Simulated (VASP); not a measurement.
How long does r²SCAN take for H2TeO4?

The system is a crystal of composition H2TeO4. A run at the r²SCAN level (14 atoms, 4×5×5 k mesh) needed 14 min in VASP, with 1 MPI rank on an Intel Xeon Platinum 8259CL (Cascade Lake).

Cell: 14 atoms, space group Pc, edges of 5.949, 4.970 and 5.266 Å, angles of 90°, 112.3° and 90°, 10.29 Å³ per atom. Single points with forces, stress and field gradients, computed with VASP 6.6.1. Settings: plane waves to 520 eV with PAW (H, O, Te); a 4×5×5 k mesh; no spin polarisation.

Method  Gap (eV)  Pressure (GPa)  Largest force (eV/Å)  Wall time  Hardware
PBE     1.72      0.5             0.102                 3.3 min    1 MPI rank, Intel Xeon Platinum 8488C (Sapphire Rapids)
r²SCAN  2.21      −7.0            0.624                 14 min     1 MPI rank, Intel Xeon Platinum 8259CL (Cascade Lake)

No ratio is drawn from the two times, since the runs differ in hardware and settings. From PBE to r²SCAN the gap goes from 1.72 to 2.21 eV. The time of r²SCAN includes a first step with PBE, which took 3.2 min. A busy host probably lengthened the run of PBE.

Each step of the r²SCAN run was launched with:
    mpirun -np 1 vasp_std > vasp.out

Times are wall-clock times, each measured once on a shared host, where other jobs can slow it. Gaps are read on the k mesh, which can miss the band edges. The results hold for the settings shown, and need not be converged.
